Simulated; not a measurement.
How long does CCSD(T) take for C6H7NO?

C6H7NO (SMILES C=CN=C1CC=CO1) has 15 atoms, and is taken here as neutral and with spin multiplicity 1. A run at the CCSD(T)/def2-SVP level (147 basis functions) needed 84 s, on 2 threads of an Arm Neoverse V2. Every run below took under five minutes.

Neighbour distances: C–O 1.38 to 1.39 Å, C–N 1.27 to 1.39 Å, C–C 1.34 to 1.52 Å, C–H 1.09 to 1.10 Å. Single points, computed with an electronic-structure code. Each one ran with 2 threads of an Arm Neoverse V2.

Method   Basis                       Energy (hartree)  Correlation energy (hartree)  Wall time  Notes
MP2      def2-TZVPP (346 functions)  −362.05249        −1.37884                      25 s       8 frozen orbitals
CCSD(T)  def2-SVP (147 functions)    −361.49059        −1.22691                      84 s       8 frozen orbitals

No cost ratio is given, since the runs differ in settings.

Another geometry was used too. Neighbour distances: C–O 1.37 to 1.38 Å, C–N 1.26 to 1.38 Å, C–C 1.33 to 1.51 Å, C–H 1.07 to 1.09 Å. Single point, run with an electronic-structure code. Settings: def2-SVP (147 functions); no search from other starts. r²SCAN-D4 took 3.6 s on 2 threads of an Arm Neoverse V2. Result: energy −362.29446 hartree, HOMO–LUMO gap 3.95 eV.

The CCSD(T)/def2-SVP run was launched with:
    dft run input.yaml --threads 2 --pin off --max-ram 5220MiB --events-out events.jsonl --progress --plain --runs-dir runs

Times are wall-clock times, each measured once on a host shared with other jobs, which makes it rough. The times of the program are those of a development build of December 2026. Unless noted, its times include a search for a lower state from other starts. The results hold for the settings shown, and need not be converged.
